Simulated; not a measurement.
# What LDA and CCSD(T) cost for CH5ClO2Si

CH5ClO2Si (SMILES OC[SiH](O)Cl) has 10 atoms, and is taken here as neutral and with spin multiplicity 1. A run at the CCSD(T)/def2-TZVPP level (247 basis functions) finished in 2.9 min, on 4 threads of an Arm Neoverse V1.

Neighbour distances include: Si–Cl 2.07 Å, Si–O 1.63 Å, Si–C 1.88 Å, C–O 1.43 Å. Single points, computed with an electronic-structure code. Each one ran with 4 threads of an Arm Neoverse V1.

| Method | Basis | Energy (hartree) | Correlation energy (hartree) | HOMO–LUMO gap (eV) | Dipole (D) | Wall time | Notes |
| --- | --- | --- | --- | --- | --- | --- | --- |
| LDA | def2-TZVPP (247 functions) | −937.36186 | – | 5.47 | – | 1.4 s |  |
| revPBE-D4 | def2-TZVPP (247 functions) | −941.27491 | – | 5.64 | – | 2.3 s |  |
| B97M-V | def2-TZVPP (247 functions) | −941.22301 | – | 6.30 | – | 11 s |  |
| r²SCAN-D4 | def2-TZVPP (247 functions) | −941.31177 | – | 6.37 | 1.01 | 6.0 s | also forces |
| CAM-B3LYP-D4 | def2-TZVPP (247 functions) | −941.42232 | – | 10.39 | – | 4.0 s |  |
| HSE06-D4 | def2-TZVPP (247 functions) | −940.96403 | – | 7.25 | – | 3.8 s |  |
| PBE0-D4 | def2-TZVPP (247 functions) | −940.98780 | – | 8.03 | – | 3.4 s |  |
| PBE-QIDH | def2-TZVPP (247 functions) | −940.79048 | – | – | – | 6.5 s | 13 frozen orbitals |
| MP2 | def2-QZVPP (461 functions) | −940.22226 | −1.04346 | – | – | 23 s | 13 frozen orbitals |
| RPA@PBE | def2-TZVPP (247 functions) | −940.62949 | −1.54386 | – | – | 5.5 s | 13 frozen orbitals |
| CCSD(T) | def2-TZVPP (247 functions) | −940.18858 | −1.04097 | – | – | 2.9 min | 13 frozen orbitals |

With matching settings and hardware, PBE-QIDH/def2-TZVPP took about 4.5 times as long as LDA/def2-TZVPP, RPA@PBE/def2-TZVPP about 3.8 times and CCSD(T)/def2-TZVPP about 120 times. No ratio to LDA/def2-TZVPP is drawn for r²SCAN-D4/def2-TZVPP or MP2/def2-QZVPP, since the runs differ in settings.

The CCSD(T)/def2-TZVPP run was launched with `dft run in.yaml --threads 4 --pin off --events-out ev --progress --plain --max-ram 10444MiB`.

Times are wall-clock times, each measured once on a host shared with other jobs, which makes it rough. The program was a development build of December 2026, and later builds may differ in speed. Unless noted, its times include a search for a lower state from other starts. The results hold for the settings shown, and need not be converged.
